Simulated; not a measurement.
# What r²SCAN and CCSD(T) cost for C5H5BO2

C5H5BO2 (SMILES Bc1occc1C=O) has 13 atoms, and is taken here as neutral and with spin multiplicity 1. A run at the CCSD(T)/def2-SVP level (137 basis functions) took 81 s, on 2 threads of an Intel Xeon at 2.5 GHz (Skylake/Cascade Lake). Every run below took under five minutes.

Neighbour distances include: C–O 1.21 to 1.37 Å, C–C 1.37 to 1.47 Å, B–C 1.52 Å, C–H 1.09 to 1.12 Å. Single points, run with an electronic-structure code. Each run used 2 threads of an Intel Xeon at 2.5 GHz (Skylake/Cascade Lake).
- MP2 (def2-TZVPP, 318 functions; 8 frozen orbitals): 33 s; energy −368.09138 hartree, correlation energy −1.33405 hartree
- CCSD(T) (def2-SVP, 137 functions; 8 frozen orbitals): 81 s; energy −367.50571 hartree, correlation energy −1.16912 hartree

No cost ratio is given, since the runs differ in settings.

Another geometry was used too. Neighbour distances include: C–O 1.20 to 1.35 Å, C–C 1.36 to 1.46 Å, B–C 1.53 Å, C–H 1.07 to 1.11 Å. Single point, computed with an electronic-structure code. Settings: def2-SVP (137 functions); no search from other starts. r²SCAN-D4 took 10 s on 2 threads of an Intel Xeon at 2.5 GHz (Skylake/Cascade Lake). Result: energy −368.30986 hartree, HOMO–LUMO gap 2.81 eV.

The CCSD(T)/def2-SVP run was launched with `dft run input.yaml --threads 2 --pin off --max-ram 5220MiB --events-out events.jsonl --progress --plain --runs-dir runs`.

Times are wall-clock times, each measured once on a shared host, where other jobs can slow it. The times of the program are those of a development build of December 2026. Unless noted, its times include a search for a lower state from other starts. The results hold for the settings shown, and need not be converged.
